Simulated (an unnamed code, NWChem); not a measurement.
# How long does CCSD(T) take for Si2H4OClF?

Si2H4OClF (SMILES O[SiH](F)[SiH2]Cl) has 9 atoms, and is taken here as neutral and with spin multiplicity 1. A run at the CCSD(T)/def2-TZVPP level (244 basis functions) needed 32 s in the unnamed code, on 4 threads of an Intel Xeon 6975P-C (Granite Rapids).

Neighbour distances include: Si–Cl 2.06 Å, Si–Si 2.34 Å, Si–F 1.60 Å, Si–O 1.63 Å. Single points, computed with the unnamed code. Each run used 4 threads of an Intel Xeon 6975P-C (Granite Rapids).

| Method | Basis | Energy (hartree) | Correlation energy (hartree) | HOMO–LUMO gap (eV) | Dipole (D) | Wall time | Notes |
| --- | --- | --- | --- | --- | --- | --- | --- |
| PBE-D4 | def2-TZVPP (244 functions) | −1216.27432 | – | 5.31 | 1.35 | 1.4 s | also forces |
| r²SCAN-D4 | def2-TZVPP (244 functions) | −1216.77760 | – | 5.90 | 1.37 | 2.1 s | also forces |
| B3LYP-D4 | def2-TZVPP (244 functions) | −1217.00696 | – | 7.05 | 1.35 | 2.4 s | also forces |
| PBE0-D4 | def2-TZVPP (244 functions) | −1216.36975 | – | 7.42 | – | 1.6 s |  |
| ωB97X-V | def2-TZVPP (244 functions) | −1216.71698 | – | 11.81 | – | 3.6 s |  |
| B2PLYP | def2-TZVPP (244 functions) | −1216.46567 | – | – | – | 2.9 s | 17 frozen orbitals |
| MP2 | def2-QZVPP (444 functions) | −1215.32356 | −0.99869 | – | – | 9.5 s | 17 frozen orbitals |
| CCSD(T) | def2-TZVPP (244 functions) | −1215.27909 | −0.99405 | – | – | 32 s | 17 frozen orbitals |

On like hardware and at like settings, r²SCAN-D4/def2-TZVPP took about 1.5 times as long as PBE-D4/def2-TZVPP, and B3LYP-D4/def2-TZVPP about 1.7 times. No ratio to PBE-D4/def2-TZVPP is drawn for the other higher levels, since the runs differ in settings.

Another geometry was used too. Neighbour distances include: Si–Cl 2.08 Å, Si–Si 2.35 Å, Si–F 1.60 Å, Si–O 1.63 Å. Single points, computed with NWChem 7.3.0.

| Method | Basis | Energy (hartree) | HOMO–LUMO gap (eV) | Dipole (D) | Notes |
| --- | --- | --- | --- | --- | --- |
| BP86 | 6-31G** (102 functions) | −1216.83276 | 5.20 | 1.17 | also forces |
| r²SCAN | STO-3G (41 functions) | −1202.40726 | 6.98 | 2.04 | also forces |
| HF | STO-3G (41 functions) | −1200.09168 | 17.19 | 2.77 | also forces |
| PBE0 | STO-3G (41 functions) | −1201.98930 | 9.00 | 2.20 | also forces |
| B2PLYP | 6-31G (65 functions) | −1215.93056 | – | – | 17 frozen orbitals |

The CCSD(T)/def2-TZVPP run was launched with `dft run in.yaml --threads 4 --pin off --events-out ev --progress --plain --max-ram 10444MiB`.

Times are wall-clock times, each measured once on a shared host, where other jobs can slow it. The times of the unnamed code are those of a development build of December 2026. Unless noted, its times include a search for a lower state from other starts. Results belong to these settings; their convergence is not shown here.
